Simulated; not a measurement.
# CH5AlF2OSi: results and run times by method

CH5AlF2OSi (SMILES F[SiH](F)C[O][AlH2]) has 11 atoms, and is taken here as neutral and with spin multiplicity 1. A run at the CCSD(T)/def2-TZVPP level (278 basis functions) took 5.3 min, on 4 threads of an Arm Neoverse V2. Every run below took under ten minutes.

Neighbour distances include: Si–F 1.59 Å, Al–O 1.69 Å, Si–C 1.87 Å, C–O 1.41 Å. Single points, computed with an electronic-structure code. Each one ran with 4 threads of an Arm Neoverse V2.

| Method | Basis | Energy (hartree) | Correlation energy (hartree) | HOMO–LUMO gap (eV) | Dipole (D) | Wall time | Notes |
| --- | --- | --- | --- | --- | --- | --- | --- |
| PBE-D4 | def2-TZVPP (278 functions) | −847.65389 | – | 4.64 | 2.01 | 3.0 s | also forces |
| r²SCAN-D4 | def2-TZVPP (278 functions) | −848.07241 | – | 5.28 | 2.05 | 6.0 s | also forces |
| PBE0-D4 | def2-TZVPP (278 functions) | −847.71171 | – | 6.81 | – | 3.8 s |  |
| ωB97M-V | def2-TZVPP (278 functions) | −848.13965 | – | 10.72 | 2.13 | 15 s | also forces |
| ωB97X-V | def2-TZVPP (278 functions) | −848.07778 | – | 11.12 | – | 10 s |  |
| B2PLYP | def2-TZVPP (278 functions) | −847.84537 | – | – | – | 7.0 s | 14 frozen orbitals |
| MP2 | def2-QZVPP (518 functions) | −846.93180 | −1.19413 | – | – | 27 s | 14 frozen orbitals |
| CCSD(T) | def2-TZVPP (278 functions) | −846.87531 | −1.16988 | – | – | 5.3 min | 14 frozen orbitals |

With matching settings and hardware, r²SCAN-D4/def2-TZVPP took about 2.0 times as long as PBE-D4/def2-TZVPP, and ωB97M-V/def2-TZVPP about 4.9 times. No ratio to PBE-D4/def2-TZVPP is drawn for the other higher levels, since the runs differ in settings.

The CCSD(T)/def2-TZVPP run was launched with `dft run in.yaml --threads 4 --pin off --events-out ev --progress --plain --max-ram 10444MiB`.

Each time is the wall time of a single run on a shared host, where other jobs can slow it. The times of the program are those of a development build of December 2026. Unless noted, its times include a search for a lower state from other starts. The results hold for the settings shown, and need not be converged.
